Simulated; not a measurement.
# BSnH6O: results and run times by method

BSnH6O (SMILES [BH2][SnH2][OH2+]) has 9 atoms, and is taken here with a charge of +1 and with spin multiplicity 1. A run at the CCSD(T)/def2-TZVPP level (196 basis functions) took 1.8 min, on 2 threads of an Intel Xeon Platinum 8259CL (Cascade Lake).

Neighbour distances include: Sn–O 2.23 Å, B–Sn 2.24 Å, Sn–H 1.69 to 1.70 Å, O–H 0.97 Å. The geometry need not be a minimum. Single points, run with an electronic-structure code. Settings: def2-TZVPP (196 functions); core potential. Hardware for each run: 2 threads of an Intel Xeon Platinum 8259CL (Cascade Lake).
- PBE-D4: 3.7 s; energy −317.58664 hartree
- r²SCAN-D4: 5.5 s; energy −317.74554 hartree
- B3LYP-D4: 4.5 s; energy −317.81779 hartree
- PBE0-D4: 4.1 s; energy −317.61047 hartree, HOMO–LUMO gap 6.05 eV
- ωB97M-V: 13 s; energy −317.62219 hartree
- CCSD(T) (6 frozen orbitals): 1.8 min; energy −316.88418 hartree, correlation energy −0.71452 hartree

With matching settings and hardware, r²SCAN-D4 took about 1.5 times as long as PBE-D4, ωB97M-V about 3.6 times and CCSD(T) about 29 times.

The CCSD(T) run was launched with `dft run in.yaml --threads 2 --pin off --events-out ev --progress --plain --max-ram 4352MiB`.

Times are wall-clock times, each measured once on a shared host, where other jobs can slow it. The times of the program are those of a development build of December 2026. Unless noted, its times include a search for a lower state from other starts. Results belong to these settings; their convergence is not shown here.
